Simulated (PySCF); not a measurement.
# C7H12S: results and run times by method

C7H12S (SMILES SC1CCC=CCC1) has 20 atoms, and is taken here as neutral and with spin multiplicity 1. An NMR calculation at the PBE0/pcSseg-1 level (203 basis functions) needed 30 s in PySCF, on 1 thread of an Arm Neoverse V2. Every run below took under a minute.

Neighbour distances: C–S 1.85 Å, C–C 1.32 to 1.53 Å, S–H 1.33 Å, C–H 1.08 to 1.10 Å. NMR calculation, computed with PySCF 2.14.0 (with in-house routines). Settings: pcSseg-1 (203 functions); density fitting. PBE0 took 30 s on 1 thread of an Arm Neoverse V2. Result: mean C shielding 121.1 ppm, mean H shielding 28.84 ppm, HOMO–LUMO gap 7.00 eV.

Another geometry was used too. Neighbour distances: C–S 1.83 Å, C–C 1.33 to 1.54 Å, S–H 1.33 Å, C–H 1.09 to 1.10 Å. Single point, computed with PySCF 2.14.0 (with in-house routines). Settings: def2-SVP (176 functions); density fitting; continuum solvent, cyclohexane. B3LYP took 14 s on 1 thread of an Arm Neoverse V2. Result: energy −671.83549 hartree, HOMO–LUMO gap 6.59 eV, dipole 1.52 D.

Each time is the wall time of a single run on a shared host, where other jobs can slow it. The results hold for the settings shown, and need not be converged.
